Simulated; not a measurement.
# How long does HSE06 take for TiSi64?

The system is a supercell of composition TiSi64 with a charge of +4 per cell. A run at the HSE06 level (65 atoms, 1×1×1 shifted k mesh) finished in 3.8 min, on 7 threads of an Arm Neoverse V2. Every run below took under five minutes.

Cell: 65 atoms, edges of 10.866 Å, angles of 90°, 19.74 Å³ per atom. Single point with forces, populations and analysis of states, run with an electronic-structure code. Settings: plane waves to 420 eV with PAW; a 1×1×1 shifted k mesh; no spin polarisation; symmetry off. HSE06 took 3.8 min on 7 threads of an Arm Neoverse V2. Result: gap 0.89 eV, largest force 0.086 eV/Å.

Starting cell: 65 atoms, edges of 10.866 Å, angles of 90°, 19.74 Å³ per atom. Its atoms' positions may differ from those above. Relaxation of the atoms, computed with an electronic-structure code. Further output: populations. Settings: plane waves to 420 eV with PAW; a 1×1×1 shifted k mesh; no spin polarisation; symmetry off. PBEsol took 36 s on 7 threads of an Arm Neoverse V2. Result: gap 0.31 eV.

The HSE06 run was launched with `dft run in.yaml --threads 7 --pin off --max-ram 13300MiB --runs-dir r --events-out ev --progress --plain`.

Times are wall-clock times, each measured once on a host shared with other jobs, which makes it rough. The program was a development build of December 2026, and later builds may differ in speed. Gaps lie between the cell's highest filled and lowest empty level on the k mesh. Results belong to these settings; their convergence is not shown here.
